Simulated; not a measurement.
# What r²SCAN and CCSD(T) cost for CH4GaSi

CH4GaSi has 7 atoms, and is taken here with a charge of −1 and with spin multiplicity 1. A run at the CCSD(T)/def2-SVPD level (114 basis functions) finished in 9.3 s, on 2 threads of an Arm Neoverse V1.

Neighbour distances include: Ga–Si 2.62 Å, Ga–C 2.13 Å, Si–C 1.91 Å, Si–H 1.52 Å. Single points, run with an electronic-structure code. Hardware for each run: 2 threads of an Arm Neoverse V1.

| Method | Basis | Energy (hartree) | Correlation energy (hartree) | HOMO–LUMO gap (eV) | Wall time | Notes |
| --- | --- | --- | --- | --- | --- | --- |
| PBE0 | def2-TZVPD (170 functions) | −2254.44400 | – | 3.20 | 4.2 s | also forces |
| MP2 | def2-TZVPPD (207 functions) | −2252.88949 | −0.53253 | – | 4.5 s | 15 frozen orbitals |
| CCSD(T) | def2-SVPD (114 functions) | −2252.49002 | −0.52484 | – | 9.3 s | 15 frozen orbitals |

No ratio to PBE0/def2-TZVPD is drawn for MP2/def2-TZVPPD or CCSD(T)/def2-SVPD, since the runs differ in settings.

Another geometry was used too. Neighbour distances include: Ga–Si 2.46 Å, Ga–C 2.08 Å, Si–C 1.95 Å, Si–H 1.51 Å. Single point, run with an electronic-structure code. Settings: def2-SVPD (114 functions); no search from other starts. r²SCAN-D4 took 2.0 s on 2 threads of an Arm Neoverse V1. Result: energy −2254.41843 hartree.

The CCSD(T)/def2-SVPD run was launched with `dft run input.yaml --threads 2 --pin off --max-ram 4350MiB --events-out events.jsonl --progress --plain --runs-dir runs`.

Each time is the wall time of a single run on a host shared with other jobs, which makes it rough. The times of the program are those of a development build of December 2026. Unless noted, its times include a search for a lower state from other starts. Results belong to these settings; their convergence is not shown here.
